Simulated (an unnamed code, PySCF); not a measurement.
# C4H7NO2: results and run times by method

C4H7NO2 (SMILES C=C(NC=O)OC) has 14 atoms, and is taken here as neutral and with spin multiplicity 1.

Neighbour distances include: C–O 1.20 to 1.41 Å, C–N 1.35 to 1.40 Å, C–C 1.33 Å, N–H 1.01 Å. Single points, computed with the unnamed code. Each one ran with 4 threads of an Arm Neoverse V1.

| Method | Basis | Energy (hartree) | Wall time | Notes |
| --- | --- | --- | --- | --- |
| r²SCAN-D4 | def2-SVP (133 functions) | −361.34991 | 1.6 s | no search from other starts |
| HF | STO-3G (42 functions) | −355.05118 | 0.16 s |  |

No ratio is drawn from the two times, since the runs differ in settings.

Neighbour distances include: C–O 1.20 to 1.41 Å, C–N 1.35 to 1.40 Å, C–C 1.33 Å, N–H 1.01 Å. NMR calculation, computed with PySCF 2.14.0 (with in-house routines). Settings: pcSseg-1 (154 functions); density fitting; PBE0. Result: mean C shielding 75.9 ppm, mean H shielding 26.75 ppm, HOMO–LUMO gap 6.52 eV.

The r²SCAN-D4/def2-SVP run was launched with `dft run input.yaml --threads 4 --pin off --max-ram 7830MiB --events-out events.jsonl --progress --plain --runs-dir runs`.

Times are wall-clock times, each measured once on a shared host, where other jobs can slow it. The unnamed code was a development build of December 2026, and later builds may differ in speed. Unless noted, its times include a search for a lower state from other starts. Results belong to these settings; their convergence is not shown here.
